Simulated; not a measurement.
# Timings for C2H7ClSi2: PBE and PBE0

C2H7ClSi2 has 12 atoms, and is taken here as neutral and with spin multiplicity 1. A geometry optimisation at the PBE0-D4/6-31G* level (101 basis functions) needed 29 s, on 2 threads of an AMD EPYC 9B45 (Zen 5). Every run below took under a minute.

Neighbour distances at the start: Si–Cl 2.03 Å, Si–C 1.75 to 1.80 Å, Si–H 1.51 to 1.52 Å, C–H 1.03 to 1.14 Å. Geometry optimisations, run with an electronic-structure code.

| Method | Basis | Energy (hartree) | Dipole (D) | Wall time | Hardware |
| --- | --- | --- | --- | --- | --- |
| PBE-D4 | def2-SVP (117 functions) | −1118.64653 | 2.49 | 27 s | 4 threads, Arm Neoverse V2 |
| PBE0-D4 | 6-31G* (101 functions) | −1119.08910 | 2.83 | 29 s | 2 threads, AMD EPYC 9B45 (Zen 5) |

No cost ratio is given, since the runs differ in hardware and settings.

The PBE0-D4/6-31G* run was launched with `dft run input.yaml --threads 2 --pin off --max-ram 3072MiB --backend cpu --events-out ev --progress --plain --runs-dir out`.

Each time is the wall time of a single run on a shared host, where other jobs can slow it. The times of the program are those of a development build of December 2026. Unless noted, its times include a search for a lower state from other starts. The results hold for the settings shown, and need not be converged.
